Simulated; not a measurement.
# The cost of calculations on C10H14Ru

C10H14Ru has 25 atoms, and is taken here with a charge of +1 and with spin multiplicity 2. A run at the PBE0-D4/def2-TZVP level (434 basis functions) needed 57 s, on 4 threads of an Arm Neoverse V2.

Neighbour distances: Ru–C 2.16 to 2.21 Å, C–C 1.43 to 1.44 Å, C–H 1.10 to 1.11 Å. Single points, run with an electronic-structure code. Settings: def2-TZVP (434 functions); unrestricted; no search from other starts; core potential. Each one ran with 4 threads of an Arm Neoverse V2.

| Method | Energy (hartree) | Wall time | Notes |
| --- | --- | --- | --- |
| PBE-D4 | −483.80815 | 25 s | started from an earlier run |
| r²SCAN-D4 | −484.08918 | 41 s | started from an earlier run |
| PBE0-D4 | −483.79343 | 57 s |  |

No ratio to PBE-D4 is drawn for r²SCAN-D4 or PBE0-D4, because of different settings or a start from an earlier run.

The PBE0-D4 run was launched with `dft run in.yaml --threads 4 --pin off --events-out ev --progress --plain --max-ram 6963MiB`.

Times are wall-clock times, each measured once on a host shared with other jobs, which makes it rough. The times of the program are those of a development build of December 2026. Results belong to these settings; their convergence is not shown here.
